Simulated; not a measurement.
# The cost of calculations on C20H13F3O2S2

C20H13F3O2S2 has 40 atoms, and is taken here with a charge of +1 and with spin multiplicity 2. A run at the PBE0-D4/def2-TZVP level (927 basis functions) took 11 s, on one NVIDIA H100 GPU and 2 threads of an AMD EPYC 7R13 (Zen 3). Every run below took under a minute.

Neighbour distances include: C–S 1.77 to 1.85 Å, C–F 1.34 to 1.35 Å, C–O 1.23 to 1.27 Å, C–C 1.39 to 1.55 Å. No bond of normal length joins C2F3O2 and C18H13S2, which come within 2.36 Å. Single points, run with an electronic-structure code. Settings: def2-TZVP (927 functions); unrestricted; no search from other starts; density fitting. Each one ran with one NVIDIA H100 GPU and 2 threads of an AMD EPYC 7R13 (Zen 3).
- BLYP-D4 (started from an earlier run): 7.0 s; energy −2016.29798 hartree
- PBE-D4 (started from an earlier run): 7.0 s; energy −2014.83889 hartree
- PBE0-D4: 11 s; energy −2014.91358 hartree

No ratio to PBE-D4 is drawn for PBE0-D4, since the runs differ in settings.

The PBE0-D4 run was launched with `dft run in.yaml --threads 2 --pin off --events-out ev --progress --plain --max-ram 20480MiB --backend cuda --devices 0, --max-vram 18GiB`.

Times are wall-clock times, each measured once on a shared host, where other jobs can slow it. Other jobs may have used the GPU too. The program was a development build of December 2026, and later builds may differ in speed. The results hold for the settings shown, and need not be converged.
